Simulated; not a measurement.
# Timings for B2N2H6F2: HF and r²SCAN

B2N2H6F2 (SMILES [NH2+]=[B-](F)[NH2+][BH2-]F) has 12 atoms, and is taken here as neutral and with spin multiplicity 1. A run at the r²SCAN-D4/def2-SVP level (114 basis functions) took 3.6 s, on 2 threads of an Arm Neoverse N1.

Neighbour distances: B–F 1.34 to 1.39 Å, B–N 1.37 to 1.70 Å, N–H 1.00 to 1.01 Å, B–H 1.19 Å. Single points, run with an electronic-structure code. Each run used 2 threads of an Arm Neoverse N1.
- r²SCAN-D4 (def2-SVP, 114 functions; no search from other starts): 3.6 s; energy −362.24815 hartree, HOMO–LUMO gap 6.77 eV
- HF (STO-3G, 36 functions): 0.28 s; energy −355.98480 hartree

No ratio is drawn from the two times, since the runs differ in settings.

The r²SCAN-D4/def2-SVP run was launched with `dft run input.yaml --threads 2 --pin off --max-ram 5220MiB --events-out events.jsonl --progress --plain --runs-dir runs`.

Each time is the wall time of a single run on a shared host, where other jobs can slow it. The program was a development build of December 2026, and later builds may differ in speed. Unless noted, its times include a search for a lower state from other starts. Results belong to these settings; their convergence is not shown here.
